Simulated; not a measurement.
# RuSbS: results and run times by method

The system is a crystal of composition RuSbS. A relaxation of cell and atoms at the r²SCAN+rVV10 level (6 atoms, 6×6×6 k mesh) needed 69 s, on 2 threads of an Intel Xeon 6975P-C (Granite Rapids).

Starting cell: 6 atoms, space group R-3m, edges of 6.942 Å, angles of 36.7°, 17.82 Å³ per atom. Relaxation of cell and atoms, run with an electronic-structure code. Settings: plane waves to 500 eV with PAW; a 6×6×6 k mesh; no spin polarisation. r²SCAN+rVV10 took 69 s on 2 threads of an Intel Xeon 6975P-C (Granite Rapids). Result: relaxed volume 18.35 Å³/atom, no gap.

Starting cell: 6 atoms, edges of 6.992, 6.934 and 6.917 Å, angles of 36.8°, 37.2° and 36.5°, 17.99 Å³ per atom. Relaxation of cell and atoms, run with an electronic-structure code. Settings: plane waves to 420 eV with PAW; a 6×6×6 k mesh; no spin polarisation. PBEsol took 8.7 min on 2 threads of an Intel Xeon 6975P-C (Granite Rapids). Result: relaxed volume 18.45 Å³/atom, no gap.

The r²SCAN+rVV10 run was launched with `dft run input.yaml --threads 2 --pin off --max-ram 2211MiB --backend cpu --events-out ev --progress --plain --runs-dir out`.

Each time is the wall time of a single run on a shared host, where other jobs can slow it. The times of the program are those of a development build of December 2026. Results belong to these settings; their convergence is not shown here.
